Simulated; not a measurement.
# Si12O23Cl at 3 levels of theory: results, times and hardware

The system is a supercell of composition Si12O23Cl. A run at the HSE06 level (36 atoms, 1×1×1 shifted k mesh) finished in 48 s, on 8 threads of an Arm Neoverse V2, building on an earlier run. Every run below took under a minute.

Cell: 36 atoms, edges of 7.454, 7.454 and 10.042 Å, angles of 70.3°, 70.3° and 71.4°, 13.36 Å³ per atom. Single points with forces, computed with an electronic-structure code. Settings: a 1×1×1 shifted k mesh; spin-polarised; total moment held. Hardware for each run: 8 threads of an Arm Neoverse V2.

| Method | Basis | Gap (eV) | Largest force (eV/Å) | Net moment (μB) | Wall time | Notes |
| --- | --- | --- | --- | --- | --- | --- |
| PBE | PAW (an earlier set), 550 eV | 1.36 | 0.027 | 1.00 | 6.7 s |  |
| r²SCAN | PAW (an earlier set), 500 eV | 2.16 | 0.525 | 1.00 | 11 s |  |
| HSE06 | PAW (an earlier set), 420 eV | 2.69 | 0.584 | 1.00 | 48 s | started from an earlier run; also populations, field gradients and analysis of states |

No ratio to PBE is drawn for r²SCAN or HSE06, since the runs differ in settings.

The HSE06 run was launched with `dft run input.yaml --threads 8 --pin off --max-ram 19783MiB --backend cpu --events-out ev --progress --plain --runs-dir out`.

Times are wall-clock times, each measured once on a host shared with other jobs, which makes it rough. The program was a development build of December 2026, and later builds may differ in speed. With spin, its times can include a search for a lower state. Gaps lie between the cell's highest filled and lowest empty level on the k mesh. The 1×1×1 mesh is coarse, and a denser one would cost more. The results hold for the settings shown, and need not be converged.
